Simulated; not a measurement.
# C2H8GaN at 2 levels of theory: results, times and hardware

C2H8GaN (SMILES CN[CH2][GaH2]) has 12 atoms, and is taken here as neutral and with spin multiplicity 1. A run at the r²SCAN-D4/def2-SVP level (114 basis functions) needed 2.3 s, on 2 threads of an Arm Neoverse V1.

Neighbour distances include: Ga–C 2.09 Å, C–N 1.43 to 1.45 Å, Ga–H 1.60 to 1.61 Å, N–H 1.02 Å. Single points, computed with an electronic-structure code. Each run used 2 threads of an Arm Neoverse V1.
- r²SCAN-D4 (def2-SVP, 114 functions; no search from other starts): 2.3 s; energy −2060.14541 hartree, HOMO–LUMO gap 2.87 eV
- HF (STO-3G, 41 functions): 0.58 s; energy −2034.02073 hartree

No cost ratio is given, since the runs differ in settings.

The r²SCAN-D4/def2-SVP run was launched with `dft run input.yaml --threads 2 --pin off --max-ram 5220MiB --events-out events.jsonl --progress --plain --runs-dir runs`.

Each time is the wall time of a single run on a shared host, where other jobs can slow it. The program was a development build of December 2026, and later builds may differ in speed. Unless noted, its times include a search for a lower state from other starts. The results hold for the settings shown, and need not be converged.
